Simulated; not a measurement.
# Timings for CH3Cl3SZr: r²SCAN and PBE0

CH3Cl3SZr has 9 atoms, and is taken here as neutral and with spin multiplicity 3, which need not be its ground state. A run at the PBE0/def2-SVPD level (186 basis functions) finished in 59 s, on 2 threads of an Arm Neoverse V2. Every run below took under five minutes.

Neighbour distances include: Zr–Cl 2.32 to 2.34 Å, Zr–S 2.38 Å, Zr–C 2.98 Å, C–S 1.83 Å. Single point, run with an electronic-structure code. Settings: def2-SVPD (186 functions); unrestricted; core potential. PBE0 took 59 s on 2 threads of an Arm Neoverse V2. Result: energy −1864.69264 hartree.

Another geometry was used too. Neighbour distances include: Zr–Cl 2.26 Å, Zr–S 2.42 Å, Zr–C 2.98 Å, C–S 1.85 Å. Single point, run with an electronic-structure code. Settings: def2-SVP (132 functions); unrestricted; no search from other starts; core potential. r²SCAN-D4 took 16 s on 2 threads of an Arm Neoverse V2. Result: energy −1865.20585 hartree.

The PBE0/def2-SVPD run was launched with `dft run input.yaml --threads 2 --pin off --max-ram 6090MiB --events-out events.jsonl --progress --plain --runs-dir runs`.

Each time is the wall time of a single run on a host shared with other jobs, which makes it rough. The program was a development build of December 2026, and later builds may differ in speed. Unless noted, its times include a search for a lower state from other starts. The results hold for the settings shown, and need not be converged.
